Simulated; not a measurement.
# Mo16C6H6S32: results and run times by method

The system is a slab of composition Mo16C6H6S32. A run at the HSE06-D3(BJ) level (60 atoms, 1×1×1 k mesh) took 2.2 min, on 8 threads of an Intel Xeon Platinum 8259CL (Cascade Lake). Every run below took under five minutes.

Cell: 60 atoms, edges of 12.640, 12.640 and 18.630 Å, angles of 90°, 90° and 120°. Single points, computed with an electronic-structure code. Settings: a 1×1×1 k mesh; no spin polarisation. Hardware for each run: 8 threads of an Intel Xeon Platinum 8259CL (Cascade Lake).
- PBE (plane waves to 420 eV with PAW; also forces): 9.6 s; gap 2.20 eV, largest force 0.109 eV/Å
- RPBE (plane waves to 420 eV with PAW; also forces): 10 s; gap 2.21 eV, largest force 0.287 eV/Å
- r²SCAN (plane waves to 500 eV with PAW; also forces): 53 s; gap 2.35 eV, largest force 0.259 eV/Å
- HSE06-D3(BJ) (plane waves to 420 eV with PAW): 2.2 min; gap 2.85 eV

No ratio to PBE is drawn for r²SCAN or HSE06-D3(BJ), since the runs differ in settings. From PBE to HSE06-D3(BJ) the gap goes from 2.20 to 2.85 eV.

The HSE06-D3(BJ) run was launched with `dft run input.yaml --threads 8 --pin off --max-ram 15360MiB --backend cpu --events-out ev --progress --plain --runs-dir out`.

Times are wall-clock times, each measured once on a shared host, where other jobs can slow it. The times of the program are those of a development build of December 2026. Gaps lie between the cell's highest filled and lowest empty level on the k mesh. Results belong to these settings; their convergence is not shown here.
